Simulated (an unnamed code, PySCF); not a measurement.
# C4H6F2O2Si at 4 levels of theory: results, times and hardware

C4H6F2O2Si (SMILES CC([SiH2]OC=O)=C(F)F) has 15 atoms, and is taken here as neutral and with spin multiplicity 1. A run at the CCSD(T)/def2-SVP level (160 basis functions) took 20 s in the unnamed code, on 4 threads of an AMD EPYC 9R45 (Zen 5).

Neighbour distances include: Si–O 1.73 Å, Si–C 1.86 Å, C–F 1.31 Å, C–O 1.20 to 1.32 Å. Single points, computed with the unnamed code. Hardware for each run: 4 threads of an AMD EPYC 9R45 (Zen 5).
- MP2 (def2-TZVPP, 374 functions; 13 frozen orbitals): 4.8 s; energy −794.47382 hartree, correlation energy −1.71358 hartree
- CCSD(T) (def2-SVP, 160 functions; 13 frozen orbitals): 20 s; energy −793.48924 hartree, correlation energy −1.44228 hartree

No ratio is drawn from the two times, since the runs differ in settings.

Another geometry was used too. Neighbour distances include: Si–O 1.67 Å, Si–C 1.89 Å, C–F 1.33 Å, C–O 1.19 to 1.31 Å. NMR calculation with field gradients, run with PySCF 2.14.0 (with in-house routines). Settings: pcSseg-1 (190 functions); density fitting; PBE0. Result: mean C shielding 80.4 ppm, mean H shielding 27.62 ppm, HOMO–LUMO gap 7.20 eV.

Another geometry was used too. Neighbour distances include: Si–O 1.67 Å, Si–C 1.89 Å, C–F 1.33 to 1.34 Å, C–O 1.19 to 1.31 Å. Single point, computed with the unnamed code. Settings: def2-SVP (160 functions); no search from other starts. r²SCAN-D4 took 0.68 s on 4 threads of an AMD EPYC 9R45 (Zen 5). Result: energy −794.93888 hartree.

The CCSD(T)/def2-SVP run was launched with `dft run input.yaml --threads 4 --pin off --max-ram 7830MiB --events-out events.jsonl --progress --plain --runs-dir runs`.

Times are wall-clock times, each measured once on a host shared with other jobs, which makes it rough. The unnamed code was a development build of December 2026, and later builds may differ in speed. Unless noted, its times include a search for a lower state from other starts. The results hold for the settings shown, and need not be converged.
